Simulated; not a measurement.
# AlBNH2F2: results and run times by method

AlBNH2F2 (SMILES N[B](F)[Al+][F]) has 7 atoms, and is taken here with a charge of +1 and with spin multiplicity 1. A run at the r²SCAN-D4/def2-SVP level (84 basis functions) needed 2.3 s, on 1 thread of an Arm Neoverse V2. Every run below took under ten seconds.

Neighbour distances include: Al–F 1.62 Å, Al–B 2.10 Å, B–F 1.31 Å, B–N 1.36 Å. Single points, computed with an electronic-structure code. Each run used 1 thread of an Arm Neoverse V2.

| Method | Basis | Energy (hartree) | HOMO–LUMO gap (eV) | Wall time | Notes |
| --- | --- | --- | --- | --- | --- |
| r²SCAN-D4 | def2-SVP (84 functions) | −522.34507 | 4.99 | 2.3 s | no search from other starts |
| HF | STO-3G (31 functions) | −514.35362 | – | 0.19 s |  |

No cost ratio is given, since the runs differ in settings.

The r²SCAN-D4/def2-SVP run was launched with `dft run input.yaml --threads 1 --pin off --max-ram 2610MiB --events-out events.jsonl --progress --plain --runs-dir runs`.

Times are wall-clock times, each measured once on a shared host, where other jobs can slow it. The times of the program are those of a development build of December 2026. Unless noted, its times include a search for a lower state from other starts. The results hold for the settings shown, and need not be converged.
